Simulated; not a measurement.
# What PBE and HSE06 cost for LiHf7O15

The system is a supercell of composition LiHf7O15. A run at the HSE06 level (23 atoms, 1×1×1 shifted k mesh) took 1.9 min, on 8 threads of an AMD EPYC 7R43 (Zen 3), building on an earlier run. Every run below took under five minutes.

Cell: 23 atoms, edges of 7.471, 6.784 and 7.336 Å, angles of 63.8°, 65.7° and 61.7°, 12.35 Å³ per atom. Single points with forces, run with an electronic-structure code. Settings: a 1×1×1 shifted k mesh; spin-polarised; total moment held. Hardware for each run: 8 threads of an AMD EPYC 7R43 (Zen 3).

| Method | Basis | Gap (eV) | Largest force (eV/Å) | Net moment (μB) | Wall time | Notes |
| --- | --- | --- | --- | --- | --- | --- |
| PBE | PAW (an earlier set), 550 eV | 0.29 | 0.024 | 1.00 | 13 s |  |
| r²SCAN | PAW (an earlier set), 500 eV | 0.37 | 0.264 | 1.00 | 19 s |  |
| HSE06 | PAW (an earlier set), 420 eV | 1.26 | 0.772 | 1.00 | 1.9 min | started from an earlier run; also populations, field gradients and analysis of states |

No ratio to PBE is drawn for r²SCAN or HSE06, since the runs differ in settings. At one k point in this cell, the results of HSE06 may be off.

The HSE06 run was launched with `dft run input.yaml --threads 8 --pin off --max-ram 18841MiB --backend cpu --events-out ev --progress --plain --runs-dir out`.

Each time is the wall time of a single run on a host shared with other jobs, which makes it rough. The program was a development build of December 2026, and later builds may differ in speed. With spin, its times can include a search for a lower state. Gaps lie between the cell's highest filled and lowest empty level on the k mesh. The 1×1×1 mesh is coarse, and a denser one would cost more. Results belong to these settings; their convergence is not shown here.
